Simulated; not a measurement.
# C2H7ClO2SSi: results and run times by method

C2H7ClO2SSi (SMILES CO[Si](S)(Cl)OC) has 14 atoms, and is taken here as neutral and with spin multiplicity 1. A run at the CCSD(T)/def2-TZVPP level (348 basis functions) took 23 s, on one NVIDIA H100 GPU and 2 threads of an AMD EPYC 7R13 (Zen 3). Every run below took under a minute.

Neighbour distances include: Si–Cl 2.06 Å, Si–S 2.11 Å, Si–O 1.61 to 1.62 Å, C–O 1.41 to 1.42 Å. Single points, computed with an electronic-structure code. Each one ran with one NVIDIA H100 GPU and 2 threads of an AMD EPYC 7R13 (Zen 3).

| Method | Basis | Energy (hartree) | Correlation energy (hartree) | HOMO–LUMO gap (eV) | Dipole (D) | Wall time | Notes |
| --- | --- | --- | --- | --- | --- | --- | --- |
| PBE-D4 | def2-TZVPP (348 functions) | −1378.29317 | – | 5.79 | 1.07 | 14 s | also forces |
| r²SCAN-D4 | def2-TZVPP (348 functions) | −1378.86339 | – | 6.39 | 1.12 | 15 s | also forces |
| PBE0-D4 | def2-TZVPP (348 functions) | −1378.40449 | – | 8.02 | – | 15 s |  |
| ωB97M-V | def2-TZVPP (348 functions) | −1378.91602 | – | 12.12 | 1.15 | 17 s | also forces |
| ωB97X-V | def2-TZVPP (348 functions) | −1378.81807 | – | 12.55 | – | 20 s |  |
| B2PLYP | def2-TZVPP (348 functions) | −1378.51620 | – | – | – | 14 s | 19 frozen orbitals |
| MP2 | def2-QZVPP (648 functions) | −1377.26303 | −1.40415 | – | – | 18 s | 19 frozen orbitals |
| CCSD(T) | def2-TZVPP (348 functions) | −1377.22946 | −1.41516 | – | – | 23 s | 19 frozen orbitals |

No ratio to PBE-D4/def2-TZVPP is drawn for the higher levels, because of different settings or a GPU on a shared host.

The CCSD(T)/def2-TZVPP run was launched with `dft run in.yaml --threads 2 --pin off --events-out ev --progress --plain --max-ram 32768MiB --backend cuda --devices 0, --max-vram 18GiB`.

Times are wall-clock times, each measured once on a shared host, where other jobs can slow it. Other jobs may have used the GPU too. The program was a development build of December 2026, and later builds may differ in speed. Unless noted, its times include a search for a lower state from other starts. The results hold for the settings shown, and need not be converged.
